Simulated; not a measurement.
# What PBE and r²SCAN cost for Hf2ReZn

The system is a crystal of composition Hf2ReZn. A relaxation of cell and atoms at the r²SCAN level (4 atoms, 12×12×12 k mesh) finished in 3.1 min, on 1 thread of an Arm Neoverse V1.

Starting cell: 4 atoms, space group Fm-3m, edges of 4.666 Å, angles of 60°, 17.96 Å³ per atom. Relaxations of cell and atoms, computed with an electronic-structure code. Settings: a 12×12×12 k mesh; no spin polarisation. Hardware for each run: 1 thread of an Arm Neoverse V1.

| Method | Basis | Relaxed volume (Å³/atom) | Gap (eV) | Wall time |
| --- | --- | --- | --- | --- |
| PBE | PAW, 420 eV | 17.98 | none | 66 s |
| r²SCAN | PAW, 500 eV | 17.68 | none | 3.1 min |

No cost ratio is given, since the runs differ in settings.

The r²SCAN run was launched with `dft run input.yaml --threads 1 --pin off --max-ram 2560MiB --backend cpu --events-out ev --progress --plain --runs-dir out`.

Times are wall-clock times, each measured once on a host shared with other jobs, which makes it rough. The program was a development build of December 2026, and later builds may differ in speed. The results hold for the settings shown, and need not be converged.
